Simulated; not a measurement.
How long does PBE0 take for Ge5O5?

Ge5O5 has 10 atoms, and is taken here as neutral and with spin multiplicity 3, which need not be its ground state. A run at the PBE0-D4/def2-SVP level (230 basis functions) took 42 s, on 4 threads of an Arm Neoverse V1. Every run below took under a minute.

Neighbour distances: Ge–Ge 2.79 to 2.89 Å, Ge–O 1.75 to 2.17 Å. Single points, run with an electronic-structure code. Settings: def2-SVP (230 functions); unrestricted; no search from other starts. Each run used 4 threads of an Arm Neoverse V1.

Method     Energy (hartree)  Wall time  Notes
PBE-D4     −10757.83415      18 s       started from an earlier run
r²SCAN-D4  −10759.53701      39 s       started from an earlier run
PBE0-D4    −10758.04042      42 s

No ratio to PBE-D4 is drawn for r²SCAN-D4 or PBE0-D4, because of different settings or a start from an earlier run.

The PBE0-D4 run was launched with:
    dft run in.yaml --threads 4 --pin off --events-out ev --progress --plain --max-ram 6963MiB

Each time is the wall time of a single run on a shared host, where other jobs can slow it. The program was a development build of December 2026, and later builds may differ in speed. Results belong to these settings; their convergence is not shown here.
